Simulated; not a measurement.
How long does CCSD(T) take for AlSiH5O3?

AlSiH5O3 (SMILES O[SiH](O)[O][AlH2]) has 10 atoms, and is taken here as neutral and with spin multiplicity 1. A run at the CCSD(T)/def2-TZVPP level (247 basis functions) finished in 2.0 min, on 4 threads of an Arm Neoverse V1. Every run below took under five minutes.

Neighbour distances include: Si–O 1.62 to 1.64 Å, Al–O 1.69 Å, Si–H 1.48 Å, Al–H 1.58 Å. Single points, computed with an electronic-structure code. Hardware for each run: 4 threads of an Arm Neoverse V1.

Method     Basis                       Energy (hartree)  Correlation energy (hartree)  HOMO–LUMO gap (eV)  Dipole (D)  Wall time  Notes
PBE-D4     def2-TZVPP (247 functions)  −760.39541        –                             5.04                1.68        2.8 s      also forces
r²SCAN-D4  def2-TZVPP (247 functions)  −760.76814        –                             5.76                1.73        4.4 s      also forces
PBE0-D4    def2-TZVPP (247 functions)  −760.45033        –                             7.18                –           2.7 s
ωB97M-V    def2-TZVPP (247 functions)  −760.82627        –                             11.01               1.76        11 s       also forces
ωB97X-V    def2-TZVPP (247 functions)  −760.76586        –                             11.51               –           7.5 s
B2PLYP     def2-TZVPP (247 functions)  −760.55451        –                             –                   –           4.6 s      13 frozen orbitals
MP2        def2-QZVPP (461 functions)  −759.71498        −0.98602                      –                   –           18 s       13 frozen orbitals
CCSD(T)    def2-TZVPP (247 functions)  −759.66997        −0.96986                      –                   –           2.0 min    13 frozen orbitals

On like hardware and at like settings, r²SCAN-D4/def2-TZVPP took about 1.6 times as long as PBE-D4/def2-TZVPP, and ωB97M-V/def2-TZVPP about 3.8 times. No ratio to PBE-D4/def2-TZVPP is drawn for the other higher levels, since the runs differ in settings.

The CCSD(T)/def2-TZVPP run was launched with:
    dft run in.yaml --threads 4 --pin off --events-out ev --progress --plain --max-ram 10444MiB

Times are wall-clock times, each measured once on a shared host, where other jobs can slow it. The times of the program are those of a development build of December 2026. Unless noted, its times include a search for a lower state from other starts. Results belong to these settings; their convergence is not shown here.
